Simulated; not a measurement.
# How long does CCSD(T) take for SiHSeO2F?

SiHSeO2F has 6 atoms, and is taken here as neutral and with spin multiplicity 1. A run at the CCSD(T)/def2-SVP level (97 basis functions) finished in 14 s, on 1 thread of an Arm Neoverse V2. Every run below took under a minute.

Neighbour distances include: Si–Se 2.55 Å, Se–O 1.84 Å, Si–F 1.61 Å, Si–O 1.68 Å. Single points, computed with an electronic-structure code. Hardware for each run: 1 thread of an Arm Neoverse V2.

| Method | Basis | Energy (hartree) | Correlation energy (hartree) | Wall time | Notes |
| --- | --- | --- | --- | --- | --- |
| MP2 | def2-TZVPP (197 functions) | −2939.83881 | −1.09531 | 7.8 s | 17 frozen orbitals |
| CCSD(T) | def2-SVP (97 functions) | −2938.89771 | −0.90378 | 14 s | 17 frozen orbitals |

No cost ratio is given, since the runs differ in settings.

Another geometry was used too. Neighbour distances include: Si–Se 2.54 Å, Se–O 1.85 Å, Si–F 1.59 Å, Si–O 1.65 Å. Single point, run with an electronic-structure code. Settings: def2-SVP (97 functions); no search from other starts. r²SCAN-D4 took 2.6 s on 1 thread of an Arm Neoverse V2. Result: energy −2941.28119 hartree.

The CCSD(T)/def2-SVP run was launched with `dft run input.yaml --threads 1 --pin off --max-ram 2610MiB --events-out events.jsonl --progress --plain --runs-dir runs`.

Each time is the wall time of a single run on a host shared with other jobs, which makes it rough. The times of the program are those of a development build of December 2026. Unless noted, its times include a search for a lower state from other starts. Results belong to these settings; their convergence is not shown here.
